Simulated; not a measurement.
# ZrTi2: results and run times by method

The system is a crystal of composition ZrTi2. A run at the r²SCAN level (6 atoms, 8×8×8 k mesh) took 18 s, on 1 thread of an Intel Xeon at 2.8 GHz (Skylake/Cascade Lake).

Cell: 6 atoms, space group Fd-3m, edges of 5.535 Å, angles of 60°, 19.98 Å³ per atom. Single points with forces and stress, run with an electronic-structure code.
- PBE (plane waves to 420 eV with PAW; 8×8×8 mesh; no spin polarisation): 11 s on 1 thread of an Arm Neoverse V2; no gap, pressure −2.2 GPa
- RPBE+SOC (plane waves to 420 eV with fully relativistic PAW; 5×5×5 mesh; noncollinear spin; also DOS): 34 s on 2 threads of an AMD EPYC 7R43 (Zen 3); no gap, pressure 0.2 GPa
- r²SCAN (plane waves to 500 eV with PAW; 8×8×8 mesh; no spin polarisation): 18 s on 1 thread of an Intel Xeon at 2.8 GHz (Skylake/Cascade Lake); no gap, pressure −1.1 GPa

No ratio to PBE is drawn for r²SCAN, since the runs differ in hardware and settings.

The r²SCAN run was launched with `dft run input.yaml --threads 1 --pin off --max-ram 2560MiB --backend cpu --events-out ev --progress --plain --runs-dir out`.

Times are wall-clock times, each measured once on a host shared with other jobs, which makes it rough. The times of the program are those of a development build of December 2026. With spin, its times can include a search for a lower state. Results belong to these settings; their convergence is not shown here.
